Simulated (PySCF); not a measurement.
# How long does PBE0 take for C5H12N2Si?

C5H12N2Si (SMILES CN=CC1CN[SiH2]C1) has 20 atoms, and is taken here as neutral and with spin multiplicity 1. An NMR calculation at the PBE0/pcSseg-1 level (203 basis functions) took 1.8 min in PySCF, on 1 thread of an AMD EPYC. Every run below took under five minutes.

Neighbour distances include: Si–N 1.74 Å, Si–C 1.89 Å, C–N 1.26 to 1.45 Å, C–C 1.50 to 1.55 Å. NMR calculations, run with PySCF 2.14.0 (with in-house routines). Settings: pcSseg-1 (203 functions); density fitting. Each one ran with 1 thread of an AMD EPYC.

| Method | Mean C shielding (ppm) | Mean H shielding (ppm) | HOMO–LUMO gap (eV) | Wall time | Notes |
| --- | --- | --- | --- | --- | --- |
| PBE | 111.9 | 27.87 | 4.19 | 2.1 min |  |
| PBE0 | 117.6 | 28.05 | 6.67 | 1.8 min | also field gradients and fields on a grid |

No cost ratio is given, since the runs differ in settings.

Each time is the wall time of a single run on a shared host, where other jobs can slow it. Results belong to these settings; their convergence is not shown here.
